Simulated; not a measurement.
# How long does r²SCAN take for C12H9NO2Te?

C12H9NO2Te (SMILES Cc1cc2c(cc1O)[te]c1cnc(O)cc12) has 25 atoms, and is taken here as neutral and with spin multiplicity 1. A run at the r²SCAN-D4/def2-SVP level (281 basis functions) needed 5.4 s, on 8 threads of an Intel Xeon Platinum 8259CL (Cascade Lake). Every run below took under ten seconds.

Neighbour distances include: C–Te 2.10 Å, C–O 1.35 to 1.36 Å, C–N 1.32 to 1.33 Å, C–C 1.38 to 1.50 Å. Single points, computed with an electronic-structure code. Each run used 8 threads of an Intel Xeon Platinum 8259CL (Cascade Lake).

| Method | Basis | Energy (hartree) | HOMO–LUMO gap (eV) | Wall time | Notes |
| --- | --- | --- | --- | --- | --- |
| r²SCAN-D4 | def2-SVP (281 functions) | −935.18609 | 3.09 | 5.4 s | no search from other starts; core potential |
| HF | STO-3G (111 functions) | −7202.66025 | – | 2.3 s |  |

No cost ratio is given, since the runs differ in settings.

The r²SCAN-D4/def2-SVP run was launched with `dft run input.yaml --threads 8 --pin off --max-ram 20880MiB --events-out events.jsonl --progress --plain --runs-dir runs`.

Each time is the wall time of a single run on a shared host, where other jobs can slow it. The program was a development build of December 2026, and later builds may differ in speed. Unless noted, its times include a search for a lower state from other starts. The results hold for the settings shown, and need not be converged.
